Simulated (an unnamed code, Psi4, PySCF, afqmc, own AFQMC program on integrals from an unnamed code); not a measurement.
# How long does CCSDT(Q) take for LiBr?

LiBr has 2 atoms, and is taken here with a charge of +1 and with spin multiplicity 2. A run at the CCSDT(Q)/cc-pVTZ level (73 basis functions) took 38 s in the unnamed code, on 1 thread of an AMD EPYC 7B13 (Zen 3).

Neighbour distances: Li–Br 2.51 Å. The geometry need not be a minimum. Single points, computed with the unnamed code.

| Method | Basis | Energy (hartree) | Correlation energy (hartree) | Wall time | Hardware | Notes |
| --- | --- | --- | --- | --- | --- | --- |
| BLYP | cc-pVTZ (73 functions) | −2581.48736 | – | 4.7 s | 1 thread, AMD EPYC 7B13 (Zen 3) | unrestricted |
| PBE | cc-pVTZ (73 functions) | −2581.04677 | – | 4.1 s | 1 thread, AMD EPYC 7B13 (Zen 3) | unrestricted |
| r²SCAN | cc-pVTZ (73 functions) | −2581.44100 | – | 10 s | 1 thread, AMD EPYC 7B13 (Zen 3) | unrestricted |
| HF | cc-pVTZ (73 functions) | −2579.70206 | – | 1.8 s | 1 thread, AMD EPYC 7B13 (Zen 3) | unrestricted |
| B3LYP | cc-pVTZ (73 functions) | −2581.49646 | – | 2.1 s | 1 thread, AMD EPYC 7B13 (Zen 3) | unrestricted |
| PBE0 | cc-pVTZ (73 functions) | −2581.14369 | – | 2.0 s | 1 thread, AMD EPYC 7B13 (Zen 3) | unrestricted |
| ωB97M-V | cc-pVTZ (73 functions) | −2581.31291 | – | 15 s | 1 thread, AMD EPYC 7B13 (Zen 3) | unrestricted |
| B2PLYP | cc-pVTZ (73 functions) | −2581.03260 | – | 3.3 s | 1 thread, AMD EPYC 7B13 (Zen 3) | 15 frozen orbitals; unrestricted |
| MP2 | cc-pVDZ (41 functions) | −2579.71767 | −0.09445 | 0.93 s | 1 thread, AMD EPYC 7B13 (Zen 3) | 15 frozen orbitals; unrestricted |
| RPA@PBE | cc-pVTZ (73 functions) | −2579.93848 | −0.25050 | 6.5 s | 1 thread, AMD EPYC 7B13 (Zen 3) | 15 frozen orbitals; unrestricted |
| MRCISD+Q(3,3) | cc-pVDZ (41 functions) | −2579.73427 | – | 4.8 s | 1 thread, Arm Neoverse V1 | frozen core; restricted open-shell |
| CCSD(T) | cc-pVTZ (73 functions) | −2579.86064 | −0.15856 | 5.0 s | 1 thread, AMD EPYC 7B13 (Zen 3) | 15 frozen orbitals; unrestricted |
| CCSD(T) | def2-QZVPP (124 functions) | −2579.87949 | −0.17462 | 16 s | 1 thread, Arm Neoverse V2 | 15 frozen orbitals; unrestricted |
| CCSDT | aug-cc-pVDZ (59 functions) | −2579.74222 | −0.11626 | 11 s | 1 thread, AMD EPYC 7B13 (Zen 3) | 15 frozen orbitals; unrestricted; no search from other starts |
| CCSDT(Q) | cc-pVTZ (73 functions) | −2579.86133 | −0.15925 | 38 s | 1 thread, AMD EPYC 7B13 (Zen 3) | 15 frozen orbitals; unrestricted |
| full CI | cc-pVDZ (41 functions) | −2579.73380 | – | 79 s | 1 thread, AMD EPYC 7B13 (Zen 3) | 15 frozen orbitals; restricted open-shell |

No ratio to PBE/cc-pVTZ is drawn for the higher levels, because of different hardware or settings or searches for a lower state. CCSDT(Q)/cc-pVTZ lies 0.69 millihartree below CCSD(T)/cc-pVTZ.

The geometry is the same as above. Single point, run with afqmc (an in-house AFQMC program). Settings: cc-pVDZ (41 functions); unrestricted; 7 correlated electrons; integrals made beforehand. AFQMC/HF (phaseless, with the HF trial state; statistical error 0.93 millihartree) result: energy −2579.73406 hartree.

Another geometry was used too. Neighbour distances: Li–Br 2.17 Å. Single points, computed with Psi4 1.11. Settings: aug-cc-pVTZ (105 functions); unrestricted.

| Method | Energy (hartree) | Correlation energy (hartree) | Notes |
| --- | --- | --- | --- |
| PBE | −2581.03882 | – | also forces |
| r²SCAN | −2581.43257 | – | also forces |
| HF | −2579.69274 | – |  |
| PBE0 | −2581.13606 | – |  |
| B2PLYP | −2581.05022 | – | 9 frozen orbitals; density fitting for correlation |
| MP2 | −2579.90930 | −0.21656 | 9 frozen orbitals |
| MP3 | −2579.92398 | −0.23124 | 9 frozen orbitals |
| CCSD | −2579.92638 | −0.23364 | 9 frozen orbitals |

No ratio to PBE is drawn for the higher levels, since the runs differ in hardware or settings. MP2 gives 93 % of the correlation energy of CCSD.

The geometry is the same as just above. Single points, run with PySCF 2.14.0. Settings: unrestricted. Each one ran with 1 thread of an Arm Neoverse V2.

| Method | Basis | Energy (hartree) | Correlation energy (hartree) | Notes |
| --- | --- | --- | --- | --- |
| PBE | aug-cc-pVTZ (105 functions) | −2581.03890 | – |  |
| r²SCAN | STO-3G (23 functions) | −2553.27983 | – |  |
| HF | STO-3G (23 functions) | −2551.84273 | – |  |
| PBE0 | STO-3G (23 functions) | −2552.96087 | – |  |
| B2PLYP | STO-3G (23 functions) | −2552.87148 | – | 9 frozen orbitals |
| MP2 | STO-3G (23 functions) | −2551.84720 | −0.00448 | 9 frozen orbitals |
| CISD | STO-3G (23 functions) | −2551.84859 | −0.00586 | 9 frozen orbitals |
| CCSD(T) | STO-3G (23 functions) | −2551.84875 | −0.00602 | 9 frozen orbitals |
| CCSDT | STO-3G (23 functions) | −2551.84878 | −0.00605 | 9 frozen orbitals |

No ratio to PBE/aug-cc-pVTZ is drawn for the higher levels, since the runs differ in settings.

The CCSDT(Q)/cc-pVTZ run was launched with `dft run in.yaml --threads 1 --pin off --events-out ev --progress --plain --max-ram 2393MiB`.

Each time is the wall time of a single run on a shared host, where other jobs can slow it. The times of the unnamed code are those of a development build of December 2026. Unless noted, its times include a search for a lower state from other starts. Results belong to these settings; their convergence is not shown here.
